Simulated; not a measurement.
# CH6BFSn: results and run times by method

CH6BFSn (SMILES FB[CH2][SnH3]) has 10 atoms, and is taken here as neutral and with spin multiplicity 1. A run at the CCSD(T)/def2-SVP level (98 basis functions) finished in 4.8 s, on 2 threads of an Intel Xeon 6975P-C (Granite Rapids). Every run below took under ten seconds.

Neighbour distances include: Sn–C 2.23 Å, B–F 1.35 Å, B–C 1.54 Å, Sn–H 1.73 Å. Single points, computed with an electronic-structure code. Settings: core potential. Each run used 2 threads of an Intel Xeon 6975P-C (Granite Rapids).

| Method | Basis | Energy (hartree) | Correlation energy (hartree) | HOMO–LUMO gap (eV) | Dipole (D) | Wall time | Notes |
| --- | --- | --- | --- | --- | --- | --- | --- |
| PBE0 | def2-TZVPD (224 functions) | −380.62748 | – | 7.44 | 1.74 | 4.2 s | also forces |
| MP2 | def2-TZVPP (227 functions) | −379.80180 | −0.86195 | – | – | 2.9 s | 7 frozen orbitals |
| CCSD(T) | def2-SVP (98 functions) | −379.32599 | −0.59348 | – | – | 4.8 s | 7 frozen orbitals |

No ratio to PBE0/def2-TZVPD is drawn for MP2/def2-TZVPP or CCSD(T)/def2-SVP, since the runs differ in settings.

Another geometry was used too. Neighbour distances include: Sn–C 2.18 Å, B–F 1.32 Å, B–C 1.55 Å, Sn–H 1.66 to 1.67 Å. Single point, run with an electronic-structure code. Settings: def2-SVP (98 functions); no search from other starts; core potential. r²SCAN-D4 took 0.82 s on 2 threads of an Intel Xeon 6975P-C (Granite Rapids). Result: energy −380.59182 hartree, HOMO–LUMO gap 6.25 eV.

The CCSD(T)/def2-SVP run was launched with `dft run input.yaml --threads 2 --pin off --max-ram 4350MiB --events-out events.jsonl --progress --plain --runs-dir runs`.

Each time is the wall time of a single run on a host shared with other jobs, which makes it rough. The times of the program are those of a development build of December 2026. Unless noted, its times include a search for a lower state from other starts. Results belong to these settings; their convergence is not shown here.
